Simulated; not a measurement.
# GePH7O: results and run times by method

GePH7O has 10 atoms, and is taken here as neutral and with spin multiplicity 1. A geometry optimisation at the B3LYP/def2-SVP level (99 basis functions) needed 58 s, on 2 threads of an Arm Neoverse V1.

Neighbour distances at the start include: Ge–P 2.29 Å, Ge–O 1.80 Å, Ge–H 1.55 Å, P–H 1.43 Å. No bond of normal length joins GePH5O and H2, which come within 2.12 Å. Geometry optimisation, computed with an electronic-structure code. Settings: def2-SVP (99 functions). B3LYP took 58 s on 2 threads of an Arm Neoverse V1. Result: energy −2497.41199 hartree, dipole 1.01 D.

Neighbour distances at the start include: Ge–P 2.28 Å, Ge–O 1.78 Å, Ge–H 1.54 to 1.55 Å, P–H 1.44 Å. No bond of normal length joins GePH5O and H2, which come within 2.03 Å. Geometry optimisation, computed with an electronic-structure code. Settings: def2-SVP (99 functions). LDA took 28 s on 2 threads of an Arm Neoverse V2. Result: energy −2492.30243 hartree, dipole 1.36 D.

The B3LYP run was launched with `dft run input.yaml --threads 2 --pin off --max-ram 3072MiB --backend cpu --events-out ev --progress --plain --runs-dir out`.

Times are wall-clock times, each measured once on a shared host, where other jobs can slow it. The program was a development build of December 2026, and later builds may differ in speed. Unless noted, its times include a search for a lower state from other starts. Results belong to these settings; their convergence is not shown here.
